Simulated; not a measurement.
# Timings for Li2YTl: PBE and r²SCAN

The system is a crystal of composition Li2YTl. A relaxation of cell and atoms at the r²SCAN level (4 atoms, 12×12×12 k mesh) took 37 s, on 1 thread of an Intel Xeon Platinum 8488C (Sapphire Rapids). Every run below took under a minute.

Starting cell: 4 atoms, space group Fm-3m, edges of 4.813 Å, angles of 60°, 19.70 Å³ per atom. Relaxations of cell and atoms, computed with an electronic-structure code. Settings: a 12×12×12 k mesh; no spin polarisation.

| Method | Basis | Relaxed volume (Å³/atom) | Gap (eV) | Wall time | Hardware |
| --- | --- | --- | --- | --- | --- |
| PBE | PAW, 420 eV | 20.20 | none | 20 s | 1 thread, Arm Neoverse V2 |
| r²SCAN | PAW, 500 eV | 19.79 | none | 37 s | 1 thread, Intel Xeon Platinum 8488C (Sapphire Rapids) |

No ratio is drawn from the two times, since the runs differ in hardware and settings.

The r²SCAN run was launched with `dft run input.yaml --threads 1 --pin off --max-ram 2560MiB --backend cpu --events-out ev --progress --plain --runs-dir out`.

Each time is the wall time of a single run on a shared host, where other jobs can slow it. The program was a development build of December 2026, and later builds may differ in speed. The results hold for the settings shown, and need not be converged.
